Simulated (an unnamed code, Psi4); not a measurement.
# CrF3 at 15 levels of theory: results, times and hardware

CrF3 has 4 atoms, and is taken here as neutral and with spin multiplicity 4, which need not be its ground state. A run at the CCSD(T)/def2-TZVPP level (157 basis functions) took 3.1 min in the unnamed code, on 4 threads of an Arm Neoverse V1, building on an earlier run.

Neighbour distances: Cr–F 1.73 Å. Single points, computed with the unnamed code. Settings: unrestricted; no search from other starts; started from an earlier run. Each run used 4 threads of an Arm Neoverse V1.

| Method | Basis | Energy (hartree) | Correlation energy (hartree) | Wall time | Notes |
| --- | --- | --- | --- | --- | --- |
| LDA | def2-TZVP (138 functions) | −1340.14489 | – | 0.85 s |  |
| PBE-D4 | def2-TZVP (138 functions) | −1343.78170 | – | 1.6 s |  |
| r²SCAN-D4 | def2-TZVP (138 functions) | −1344.13771 | – | 3.9 s |  |
| B3LYP-D4 | def2-TZVP (138 functions) | −1344.29878 | – | 2.6 s |  |
| HSE06-D4 | def2-TZVP (138 functions) | −1343.75138 | – | 2.6 s |  |
| r²SCAN0-D4 | def2-TZVP (138 functions) | −1344.04610 | – | 9.5 s |  |
| B2PLYP | def2-TZVP (138 functions) | −1343.91697 | – | 4.7 s | 8 frozen orbitals |
| MP2 | def2-TZVP (138 functions) | −1343.00913 | −1.13604 | 2.0 s | 8 frozen orbitals |
| RPA@PBE | def2-TZVP (138 functions) | −1343.49517 | −1.76312 | 2.8 s | 8 frozen orbitals |
| CCSD(T) | def2-TZVPP (157 functions) | −1343.14753 | −1.26582 | 3.1 min | 8 frozen orbitals |

No ratio to PBE-D4/def2-TZVP is drawn for the higher levels, because of different settings or a start from an earlier run.

Another geometry was used too. Neighbour distances: Cr–F 1.71 Å. Single points, run with Psi4 1.11. Settings: def2-SVP (73 functions); unrestricted.

| Method | Energy (hartree) | Correlation energy (hartree) | Hardware | Notes |
| --- | --- | --- | --- | --- |
| BLYP | −1343.77921 | – | 1 thread, Intel Xeon Platinum 8488C (Sapphire Rapids) | also forces |
| TPSS | −1343.81078 | – | 1 thread, Intel Xeon Platinum 8488C (Sapphire Rapids) | also forces |
| PBE0 | −1343.23789 | – | 1 thread, Intel Xeon Platinum 8488C (Sapphire Rapids) | also forces |
| DSD-PBEP86 | −1342.70825 | – | 1 thread, AMD EPYC 7R13 (Zen 3) | 8 frozen orbitals; density fitting for correlation |
| MP3 | −1342.14659 | −0.81974 | 1 thread, AMD EPYC 7R13 (Zen 3) | 8 frozen orbitals |

The CCSD(T)/def2-TZVPP run was launched with `dft run in.yaml --threads 4 --pin off --events-out ev --progress --plain --max-ram 3916MiB`.

Each time is the wall time of a single run on a shared host, where other jobs can slow it. The unnamed code was a development build of December 2026, and later builds may differ in speed. The results hold for the settings shown, and need not be converged.
